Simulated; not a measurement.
# The cost of calculations on CHLiOSi

CHLiOSi (SMILES [LiH-][Si+]=C=O) has 5 atoms, and is taken here as neutral and with spin multiplicity 1. A run at the r²SCAN-D4/def2-SVP level (60 basis functions) needed 6.4 s, on 1 thread of an Intel Xeon at 2.5 GHz (Skylake/Cascade Lake). Every run below took under ten seconds.

Neighbour distances: Si–C 1.79 Å, Li–Si 2.60 Å, C–O 1.18 Å, Li–H 1.41 Å. Single points, run with an electronic-structure code. Each one ran with 1 thread of an Intel Xeon at 2.5 GHz (Skylake/Cascade Lake).

| Method | Basis | Energy (hartree) | Wall time | Notes |
| --- | --- | --- | --- | --- |
| r²SCAN-D4 | def2-SVP (60 functions) | −410.50937 | 6.4 s | no search from other starts |
| HF | STO-3G (25 functions) | −404.61314 | 1.3 s |  |

No ratio is drawn from the two times, since the runs differ in settings. A busy host probably lengthened the run of r²SCAN-D4/def2-SVP.

The r²SCAN-D4/def2-SVP run was launched with `dft run input.yaml --threads 1 --pin off --max-ram 2610MiB --events-out events.jsonl --progress --plain --runs-dir runs`.

Each time is the wall time of a single run on a shared host, where other jobs can slow it. The times of the program are those of a development build of December 2026. Unless noted, its times include a search for a lower state from other starts. Results belong to these settings; their convergence is not shown here.
